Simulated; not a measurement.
Ti2MoNi: results and run times by method

The system is a crystal of composition Ti2MoNi. A relaxation of cell and atoms at the r²SCAN level (4 atoms, 14×14×14 k mesh) took 2.3 min, on 1 thread of an Arm Neoverse V1.

Starting cell: 4 atoms, space group Fm-3m, edges of 4.335 Å, angles of 60°, 14.41 Å³ per atom. Relaxations of cell and atoms, computed with an electronic-structure code. Settings: a 14×14×14 k mesh; no spin polarisation.

Method  Basis        Relaxed volume (Å³/atom)  Gap (eV)  Wall time  Hardware
PBE     PAW, 420 eV  14.61                     none      34 s       1 thread, Arm Neoverse V2
r²SCAN  PAW, 500 eV  14.36                     none      2.3 min    1 thread, Arm Neoverse V1

No cost ratio is given, since the runs differ in hardware and settings.

The r²SCAN run was launched with:
    dft run input.yaml --threads 1 --pin off --max-ram 2560MiB --backend cpu --events-out ev --progress --plain --runs-dir out

Times are wall-clock times, each measured once on a shared host, where other jobs can slow it. The times of the program are those of a development build of December 2026. Results belong to these settings; their convergence is not shown here.
